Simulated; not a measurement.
Timings for K3OCl: PBE, HSE06 and more

The system is a crystal of composition K3OCl. A run at the HSE06 level (5 atoms, 2×2×2 k mesh) needed 6.1 s, on 4 threads of an Arm Neoverse V1.

Cell: 5 atoms, space group Pm-3m, edges of 5.137 Å, angles of 90°, 27.10 Å³ per atom. Single points with forces and stress, computed with an electronic-structure code. Settings: no spin polarisation.

Method  Basis        k mesh  Gap (eV)  Pressure (GPa)  Wall time  Hardware                    Notes
PBE     PAW, 420 eV  6×6×6   1.03      1.0             2.4 s      2 threads, Arm Neoverse V2  also bands on a path
r²SCAN  PAW, 500 eV  4×4×4   1.43      0.0             3.2 s      2 threads, Arm Neoverse V2
HSE06   PAW, 420 eV  2×2×2   2.21      0.6             6.1 s      4 threads, Arm Neoverse V1

No ratio to PBE is drawn for r²SCAN or HSE06, since the runs differ in hardware or settings.

The HSE06 run was launched with:
    dft run input.yaml --threads 4 --pin off --max-ram 4608MiB --backend cpu --events-out ev --progress --plain --runs-dir out

Times are wall-clock times, each measured once on a host shared with other jobs, which makes it rough. The times of the program are those of a development build of December 2026. Gaps are read on the k mesh, which can miss the band edges. The results hold for the settings shown, and need not be converged.
